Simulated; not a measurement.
# C3H7GaO at 8 levels of theory: results, times and hardware

C3H7GaO has 12 atoms, and is taken here as neutral and with spin multiplicity 1. A run at the CCSD(T)/def2-TZVPP level (270 basis functions) took 6.1 min, on 4 threads of an Arm Neoverse V1. Every run below took under ten minutes.

Neighbour distances: Ga–O 1.80 Å, C–C 1.33 to 1.49 Å, O–H 0.96 Å, C–H 1.08 to 1.10 Å. No bond of normal length joins C3H6 and GaHO, which come within 2.40 Å. Single points, computed with an electronic-structure code. Hardware for each run: 4 threads of an Arm Neoverse V1.

| Method | Basis | Energy (hartree) | Correlation energy (hartree) | HOMO–LUMO gap (eV) | Dipole (D) | Wall time | Notes |
| --- | --- | --- | --- | --- | --- | --- | --- |
| PBE-D4 | def2-TZVPP (270 functions) | −2118.17119 | – | 4.02 | 1.98 | 3.3 s | also forces |
| r²SCAN-D4 | def2-TZVPP (270 functions) | −2118.57492 | – | 4.46 | 2.00 | 6.5 s | also forces |
| B3LYP-D4 | def2-TZVPP (270 functions) | −2118.77920 | – | 5.47 | 1.99 | 6.5 s | also forces |
| PBE0-D4 | def2-TZVPP (270 functions) | −2118.22137 | – | 5.82 | – | 4.2 s |  |
| ωB97X-V | def2-TZVPP (270 functions) | −2118.45675 | – | 9.95 | – | 11 s |  |
| B2PLYP | def2-TZVPP (270 functions) | −2118.17690 | – | – | – | 8.5 s | 13 frozen orbitals |
| MP2 | def2-QZVPP (527 functions) | −2117.19566 | −1.26353 | – | – | 39 s | 13 frozen orbitals |
| CCSD(T) | def2-TZVPP (270 functions) | −2116.91895 | −1.03635 | – | – | 6.1 min | 13 frozen orbitals |

At the same numerical settings on the same kind of machine, r²SCAN-D4/def2-TZVPP took about 2.0 times as long as PBE-D4/def2-TZVPP, and B3LYP-D4/def2-TZVPP about 2.0 times. No ratio to PBE-D4/def2-TZVPP is drawn for the other higher levels, since the runs differ in settings.

The CCSD(T)/def2-TZVPP run was launched with `dft run in.yaml --threads 4 --pin off --events-out ev --progress --plain --max-ram 10444MiB`.

Times are wall-clock times, each measured once on a shared host, where other jobs can slow it. The program was a development build of December 2026, and later builds may differ in speed. Unless noted, its times include a search for a lower state from other starts. The results hold for the settings shown, and need not be converged.
